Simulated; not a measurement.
What PBE and HSE06 cost for Y16O23

The system is a supercell of composition Y16O23 with a charge of −1 per cell. A run at the HSE06 level (39 atoms, 1×1×1 shifted k mesh) finished in 3.4 min, on 8 threads of an Arm Neoverse V1, building on an earlier run.

Cell: 39 atoms, edges of 9.229 Å, angles of 109.5°, 15.52 Å³ per atom. Single points with forces, run with an electronic-structure code. Settings: a 1×1×1 shifted k mesh; spin-polarised; total moment held. Hardware for each run: 8 threads of an Arm Neoverse V1.

Method  Basis                         Gap (eV)  Largest force (eV/Å)  Net moment (μB)  Wall time  Notes
LDA     PAW (an earlier set), 420 eV  0.35      0.441                 1.00             14 s
PBE     PAW (an earlier set), 550 eV  0.64      0.021                 1.00             19 s
r²SCAN  PAW (an earlier set), 500 eV  0.92      0.094                 1.00             32 s
HSE06   PAW (an earlier set), 420 eV  1.25      0.131                 1.00             3.4 min    started from an earlier run; also populations, field gradients and analysis of states

No ratio to PBE is drawn for r²SCAN or HSE06, since the runs differ in settings. From LDA to HSE06 the gap goes from 0.35 to 1.25 eV. At one k point in this cell, the results of HSE06 may be off.

The HSE06 run was launched with:
    dft run input.yaml --threads 8 --pin off --max-ram 18841MiB --backend cpu --events-out ev --progress --plain --runs-dir out

Each time is the wall time of a single run on a host shared with other jobs, which makes it rough. The program was a development build of December 2026, and later builds may differ in speed. With spin, its times can include a search for a lower state. Gaps lie between the cell's highest filled and lowest empty level on the k mesh. The 1×1×1 mesh is coarse, and a denser one would cost more. Some runs may not have reached the lowest state. Results belong to these settings; their convergence is not shown here.
